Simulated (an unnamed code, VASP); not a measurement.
How long does r²SCAN take for Rb3ScP2?

The system is a crystal of composition Rb3ScP2. A relaxation of cell and atoms at the r²SCAN+rVV10 level (6 atoms, 8×8×8 k mesh) finished in 12 min in the unnamed code, on 2 threads of an Intel Xeon at 2.5 GHz (Skylake/Cascade Lake).

Starting cell: 6 atoms, space group Immm, edges of 10.307 Å, angles of 162.9°, 143.8° and 40.3°, 31.75 Å³ per atom. Relaxation of cell and atoms, run with the unnamed code. Settings: plane waves to 500 eV with PAW; an 8×8×8 k mesh; no spin polarisation. r²SCAN+rVV10 took 12 min on 2 threads of an Intel Xeon at 2.5 GHz (Skylake/Cascade Lake). Result: relaxed volume 33.01 Å³/atom, no gap.

The cell is the same as at the start above. Single point with forces and stress, computed with VASP 6.6.1. Settings: plane waves to 500 eV with PAW (P, Rb_sv, Sc_sv); a 6×6×6 k mesh; no spin polarisation; PBEsol. Result: no gap, pressure 0.1 GPa, largest force 0.005 eV/Å.

The r²SCAN+rVV10 run was launched with:
    dft run input.yaml --threads 2 --pin off --max-ram 2211MiB --backend cpu --events-out ev --progress --plain --runs-dir out

Each time is the wall time of a single run on a shared host, where other jobs can slow it. The times of the unnamed code are those of a development build of December 2026. Results belong to these settings; their convergence is not shown here.
